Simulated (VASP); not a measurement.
# Timings for CaF2: PBE and r²SCAN

The system is a periodic cell of composition CaF2. A run at the r²SCAN level (3 atoms, 3×3×3 k mesh) finished in 18 s in VASP, with 1 MPI rank on an Intel Xeon 6975P-C (Granite Rapids).

Cell: 3 atoms, edges of 3.861 Å, angles of 60°, 13.56 Å³ per atom. Single points with forces and stress, computed with VASP 6.6.1. Settings: a 3×3×3 k mesh; no spin polarisation. Hardware for each run: 1 MPI rank on an Intel Xeon 6975P-C (Granite Rapids).
- PBE (plane waves to 600 eV with PAW (Ca_sv, F)): 4.2 s; gap 7.44 eV, pressure 2.5 GPa, largest force 0.095 eV/Å
- r²SCAN (plane waves to 660 eV with PAW (Ca_sv, F); also fields on a grid): 18 s; gap 8.11 eV, pressure −0.6 GPa, largest force 0.100 eV/Å

No cost ratio is given, since the runs differ in settings. The time of r²SCAN includes a first step with PBE, which took 4.2 s.

Each step of the r²SCAN run was launched with `mpirun -np 1 vasp_std > vasp.out`.

Each time is the wall time of a single run on a shared host, where other jobs can slow it. Gaps are read on the k mesh, which can miss the band edges. The results hold for the settings shown, and need not be converged.
